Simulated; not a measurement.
# ScVRu2: results and run times by method

The system is a crystal of composition ScVRu2. A relaxation of cell and atoms at the r²SCAN level (4 atoms, 14×14×14 k mesh) finished in 64 s, on 1 thread of an Intel Xeon Platinum 8488C (Sapphire Rapids). Every run below took under five minutes.

Starting cell: 4 atoms, space group Fm-3m, edges of 4.363 Å, angles of 60°, 14.68 Å³ per atom. Relaxations of cell and atoms, run with an electronic-structure code. Settings: a 14×14×14 k mesh; no spin polarisation.

| Method | Basis | Relaxed volume (Å³/atom) | Gap (eV) | Wall time | Hardware |
| --- | --- | --- | --- | --- | --- |
| PBE | PAW, 420 eV | 14.84 | none | 34 s | 1 thread, Arm Neoverse V2 |
| r²SCAN | PAW, 500 eV | 14.60 | none | 64 s | 1 thread, Intel Xeon Platinum 8488C (Sapphire Rapids) |

No cost ratio is given, since the runs differ in hardware and settings.

The r²SCAN run was launched with `dft run input.yaml --threads 1 --pin off --max-ram 2560MiB --backend cpu --events-out ev --progress --plain --runs-dir out`.

Times are wall-clock times, each measured once on a host shared with other jobs, which makes it rough. The program was a development build of December 2026, and later builds may differ in speed. The results hold for the settings shown, and need not be converged.
